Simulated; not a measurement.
# Timings for Sr2Se2: PBE, PBE0 and more

Sr2Se2 has 4 atoms, and is taken here with a charge of +1 and with spin multiplicity 2. A run at the PBE0-D4/def2-TZVP level (162 basis functions) needed 8.5 s, on 4 threads of an Arm Neoverse V2. Every run below took under a minute.

Neighbour distances: Sr–Sr 3.71 Å, Sr–Se 2.82 Å. Single points, computed with an electronic-structure code. Settings: def2-TZVP (162 functions); unrestricted; no search from other starts; core potential. Hardware for each run: 4 threads of an Arm Neoverse V2.

| Method | Energy (hartree) | Wall time | Notes |
| --- | --- | --- | --- |
| PBE-D4 | −4863.78869 | 4.3 s | started from an earlier run |
| r²SCAN-D4 | −4864.51588 | 10 s | started from an earlier run |
| PBE0-D4 | −4863.92603 | 8.5 s |  |

No ratio to PBE-D4 is drawn for r²SCAN-D4 or PBE0-D4, because of different settings or a start from an earlier run.

The PBE0-D4 run was launched with `dft run in.yaml --threads 4 --pin off --events-out ev --progress --plain --max-ram 4787MiB`.

Each time is the wall time of a single run on a host shared with other jobs, which makes it rough. The program was a development build of December 2026, and later builds may differ in speed. Results belong to these settings; their convergence is not shown here.
